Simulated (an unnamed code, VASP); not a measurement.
# The cost of calculations on Li3SbS3

The system is a crystal of composition Li3SbS3. A relaxation of cell and atoms at the r²SCAN+rVV10 level (7 atoms, 6×6×6 k mesh) took 27 min in VASP, with 1 MPI rank on an Intel Xeon.

Starting cell: 7 atoms, space group Pm-3m, edges of 4.985 Å, angles of 90°, 17.70 Å³ per atom. Relaxation of cell and atoms, computed with VASP 6.6.1. Settings: plane waves to 830 eV with PAW (Li_sv, S, Sb); a 6×6×6 k mesh; no spin polarisation. r²SCAN+rVV10 took 27 min with 1 MPI rank on an Intel Xeon. Result: relaxed volume 18.05 Å³/atom, no gap.

The time of r²SCAN+rVV10 includes a first relaxation with PBE, which took 1.9 min.

Starting cell: 7 atoms, space group Pm-3m, edges of 5.211 Å, angles of 90°, 20.22 Å³ per atom. Relaxation of cell and atoms, run with the unnamed code. Settings: plane waves to 420 eV with PAW; a 4×4×4 k mesh; no spin polarisation; PBEsol. Result: relaxed volume 17.70 Å³/atom, no gap.

Each step of the r²SCAN+rVV10 run was launched with `mpirun -np 1 vasp_std > vasp.out`.

Times are wall-clock times, each measured once on a host shared with other jobs, which makes it rough. The unnamed code was a development build of December 2026. Results belong to these settings; their convergence is not shown here.
